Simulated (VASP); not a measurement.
# Timings for Nb3Sn2S2: PBE and r²SCAN

The system is a crystal of composition Nb3Sn2S2. A run at the r²SCAN level (7 atoms, 12×12×2 k mesh) took 22 min in VASP, with 1 MPI rank on an AMD EPYC (Zen 5).

Cell: 7 atoms, space group P-3m1, edges of 3.205, 3.205 and 15.995 Å, angles of 90°, 90° and 120°, 20.32 Å³ per atom. Single points with forces and stress, computed with VASP 6.6.1. Settings: a 12×12×2 k mesh; no spin polarisation. Hardware for each run: 1 MPI rank on an AMD EPYC (Zen 5).

| Method | Basis | Gap (eV) | Pressure (GPa) | Largest force (eV/Å) | Wall time | Notes |
| --- | --- | --- | --- | --- | --- | --- |
| PBE | PAW (Nb_sv, S, Sn_d), 500 eV | none | −0.2 | 0.039 | 4.0 min | also fields on a grid |
| r²SCAN | PAW (Nb_sv, S, Sn_d), 550 eV | none | −1.4 | 0.183 | 22 min |  |

No ratio is drawn from the two times, since the runs differ in settings. The time of r²SCAN includes a first step with PBE, which took 4.9 min.

Each step of the r²SCAN run was launched with `mpirun -np 1 vasp_std > vasp.out`.

Times are wall-clock times, each measured once on a host shared with other jobs, which makes it rough. Results belong to these settings; their convergence is not shown here.
